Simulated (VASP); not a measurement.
# How long does r²SCAN take for Te?

The system is a crystal of composition Te. A run at the r²SCAN level (1 atom, 20×20×20 k mesh) needed 94 s in VASP, with 1 MPI rank on an Intel Xeon Platinum 8559C (Emerald Rapids). Every run below took under five minutes.

Cell: 1 atom, space group Fm-3m, edges of 3.421 Å, angles of 60°, 28.30 Å³ per atom. Single points, run with VASP 6.6.1. Settings: no spin polarisation.

| Method | Basis | k mesh | Gap (eV) | Pressure (GPa) | Wall time | Hardware | Notes |
| --- | --- | --- | --- | --- | --- | --- | --- |
| PBE | PAW (Te), 500 eV | 4×4×4 | none | 0.2 | 20 s | 1 MPI rank, AMD EPYC 7R13 (Zen 3) | also fields on a grid |
| r²SCAN | PAW (Te), 520 eV | 20×20×20 | none | −0.1 | 94 s | 1 MPI rank, Intel Xeon Platinum 8559C (Emerald Rapids) |  |

No cost ratio is given, since the runs differ in hardware and settings. The time of r²SCAN includes a first step with PBE, which took 19 s. A busy host probably lengthened the run of PBE.

Starting cell: 1 atom, space group Fm-3m, edges of 3.426 Å, angles of 60°, 28.45 Å³ per atom. Relaxation of cell and atoms, run with VASP 6.6.1. Settings: plane waves to 600 eV with PAW (Te); a 20×20×20 k mesh; no spin polarisation. r²SCAN took 3.6 min with 1 MPI rank on an Intel Xeon Platinum 8559C (Emerald Rapids). Result: relaxed volume 28.27 Å³/atom, no gap.

The time of r²SCAN includes a first step with PBE, which took 16 s.

Each step of the r²SCAN (single point) run was launched with `mpirun -np 1 vasp_std > vasp.out`.

Times are wall-clock times, each measured once on a shared host, where other jobs can slow it. The 4×4×4 mesh is coarse, and a denser one would cost more. Results belong to these settings; their convergence is not shown here.
